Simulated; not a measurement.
# CH7Al2BOSi at 11 levels of theory: results, times and hardware

CH7Al2BOSi has 13 atoms, and is taken here as neutral and with spin multiplicity 1. A run at the CCSD(T)/def2-TZVPP level (317 basis functions) took 8.5 min, on 4 threads of an Intel Xeon at 2.8 GHz. Every run below took under ten minutes.

Neighbour distances include: Al–Si 2.53 Å, Al–Al 2.58 Å, Si–O 1.65 Å, Al–O 1.73 Å. Single points, run with an electronic-structure code. Hardware for each run: 4 threads of an Intel Xeon at 2.8 GHz.

| Method | Basis | Energy (hartree) | Correlation energy (hartree) | HOMO–LUMO gap (eV) | Dipole (D) | Wall time | Notes |
| --- | --- | --- | --- | --- | --- | --- | --- |
| BLYP-D4 | def2-TZVPP (317 functions) | −916.86057 | – | 2.83 | – | 3.3 s |  |
| revPBE-D4 | def2-TZVPP (317 functions) | −916.70475 | – | 2.88 | – | 2.9 s |  |
| B97M-V | def2-TZVPP (317 functions) | −916.69731 | – | 3.07 | – | 11 s |  |
| r²SCAN-D4 | def2-TZVPP (317 functions) | −916.73369 | – | 3.23 | 1.17 | 6.0 s | also forces |
| HSE06-D4 | def2-TZVPP (317 functions) | −916.35269 | – | 3.81 | – | 5.0 s |  |
| PBE0-D4 | def2-TZVPP (317 functions) | −916.38000 | – | 4.57 | – | 4.4 s |  |
| r²SCAN0-D4 | def2-TZVPP (317 functions) | −916.70646 | – | 4.81 | – | 6.5 s |  |
| B2PLYP | def2-TZVPP (317 functions) | −916.42060 | – | – | – | 8.0 s | 18 frozen orbitals |
| MP2 | def2-QZVPP (591 functions) | −915.27769 | −0.83586 | – | – | 33 s | 18 frozen orbitals |
| RPA@PBE | def2-TZVPP (317 functions) | −915.70092 | −1.36787 | – | – | 7.0 s | 18 frozen orbitals |
| CCSD(T) | def2-TZVPP (317 functions) | −915.28294 | −0.87118 | – | – | 8.5 min | 18 frozen orbitals |

With matching settings and hardware, B2PLYP/def2-TZVPP took about 2.5 times as long as BLYP-D4/def2-TZVPP, RPA@PBE/def2-TZVPP about 2.2 times and CCSD(T)/def2-TZVPP about 160 times. No ratio to BLYP-D4/def2-TZVPP is drawn for r²SCAN-D4/def2-TZVPP or MP2/def2-QZVPP, since the runs differ in settings.

The CCSD(T)/def2-TZVPP run was launched with `dft run in.yaml --threads 4 --pin off --events-out ev --progress --plain --max-ram 10444MiB`.

Times are wall-clock times, each measured once on a shared host, where other jobs can slow it. The program was a development build of December 2026, and later builds may differ in speed. Unless noted, its times include a search for a lower state from other starts. Results belong to these settings; their convergence is not shown here.
